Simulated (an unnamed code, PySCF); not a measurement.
# C5H6FNSe at 5 levels of theory: results, times and hardware

C5H6FNSe (SMILES Cc1[se]ncc1CF) has 14 atoms, and is taken here as neutral and with spin multiplicity 1. A run at the CCSD(T)/def2-SVP level (160 basis functions) finished in 82 s in the unnamed code, on 4 threads of an Arm Neoverse V1.

Neighbour distances include: N–Se 1.78 Å, C–Se 1.86 Å, C–F 1.38 Å, C–N 1.30 Å. TDDFT calculations with polarisability, run with PySCF 2.14.0 (with in-house routines). Settings: def2-SVPD (232 functions); density fitting. Each one ran with 1 thread of an Arm Neoverse V2.

| Method | Lowest singlet excitation (eV) | HOMO–LUMO gap (eV) | Notes |
| --- | --- | --- | --- |
| BLYP | 4.63 | 4.16 | 6 singlets; Tamm–Dancoff |
| PBE0 | 5.07 | 6.02 | 6 singlets and 2 triplets |

Another geometry was used too. Neighbour distances include: N–Se 1.83 Å, C–Se 1.87 Å, C–F 1.39 Å, C–N 1.31 Å. Single points, computed with the unnamed code. Each one ran with 4 threads of an Arm Neoverse V1.

| Method | Basis | Energy (hartree) | Correlation energy (hartree) | Wall time | Notes |
| --- | --- | --- | --- | --- | --- |
| MP2 | def2-TZVPP (349 functions) | −2748.19969 | −1.53976 | 15 s | 16 frozen orbitals |
| CCSD(T) | def2-SVP (160 functions) | −2747.29812 | −1.34165 | 82 s | 16 frozen orbitals |

No ratio is drawn from the two times, since the runs differ in settings.

Neighbour distances include: N–Se 1.78 Å, C–Se 1.86 Å, C–F 1.38 Å, C–N 1.30 Å. Single point, computed with the unnamed code. Settings: def2-SVP (160 functions); no search from other starts. r²SCAN-D4 took 2.6 s on 4 threads of an Arm Neoverse V1. Result: energy −2749.52075 hartree.

The CCSD(T)/def2-SVP run was launched with `dft run input.yaml --threads 4 --pin off --max-ram 7830MiB --events-out events.jsonl --progress --plain --runs-dir runs`.

Each time is the wall time of a single run on a shared host, where other jobs can slow it. The unnamed code was a development build of December 2026, and later builds may differ in speed. Unless noted, its times include a search for a lower state from other starts. Results belong to these settings; their convergence is not shown here.
